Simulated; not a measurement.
# The cost of calculations on C3B

C3B has 4 atoms, and is taken here with a charge of +1 and with spin multiplicity 3, which need not be its ground state. A run at the PBE0-D4/def2-TZVP level (124 basis functions) took 2.8 s, on 4 threads of an Arm Neoverse V1. Every run below took under ten seconds.

Neighbour distances: C–C 1.30 to 1.32 Å, B–C 1.39 Å. Single points, run with an electronic-structure code. Settings: def2-TZVP (124 functions); unrestricted; no search from other starts. Each run used 4 threads of an Arm Neoverse V1.
- PBE-D4 (started from an earlier run): 8.0 s; energy −138.34742 hartree
- r²SCAN-D4 (started from an earlier run): 4.4 s; energy −138.45195 hartree
- PBE0-D4: 2.8 s; energy −138.34632 hartree

No ratio to PBE-D4 is drawn for r²SCAN-D4 or PBE0-D4, because of different settings or a start from an earlier run. ⟨S²⟩ of the unrestricted determinant reaches 2.51, against 2.00 for a pure spin state.

The PBE0-D4 run was launched with `dft run in.yaml --threads 4 --pin off --events-out ev --progress --plain --max-ram 3916MiB`.

Times are wall-clock times, each measured once on a host shared with other jobs, which makes it rough. The times of the program are those of a development build of December 2026. Results belong to these settings; their convergence is not shown here.
